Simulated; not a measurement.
C2H5Te: results and run times by method

C2H5Te (SMILES [CH2+][Te]C) has 8 atoms, and is taken here with a charge of +1 and with spin multiplicity 1. A run at the CCSD(T)/def2-TZVPP level (182 basis functions) needed 57 s, on 2 threads of an Arm Neoverse V2.

Neighbour distances: C–Te 1.93 to 2.12 Å, C–H 1.09 Å. Single points, computed with an electronic-structure code. Settings: def2-TZVPP (182 functions); core potential. Each one ran with 2 threads of an Arm Neoverse V2.

Method     Energy (hartree)  Correlation energy (hartree)  HOMO–LUMO gap (eV)  Wall time  Notes
PBE-D4     −346.84487        –                             –                   1.5 s
r²SCAN-D4  −347.01111        –                             –                   3.1 s
B3LYP-D4   −347.05892        –                             –                   1.9 s
PBE0-D4    −346.86858        –                             5.00                2.1 s
ωB97M-V    −346.87278        –                             –                   7.0 s
CCSD(T)    −346.20555        −0.83272                      –                   57 s       6 frozen orbitals

At the same numerical settings on the same kind of machine, r²SCAN-D4 took about 2.0 times as long as PBE-D4, ωB97M-V about 4.7 times and CCSD(T) about 38 times.

The CCSD(T) run was launched with:
    dft run in.yaml --threads 2 --pin off --events-out ev --progress --plain --max-ram 4352MiB

Times are wall-clock times, each measured once on a shared host, where other jobs can slow it. The program was a development build of December 2026, and later builds may differ in speed. Unless noted, its times include a search for a lower state from other starts. The results hold for the settings shown, and need not be converged.
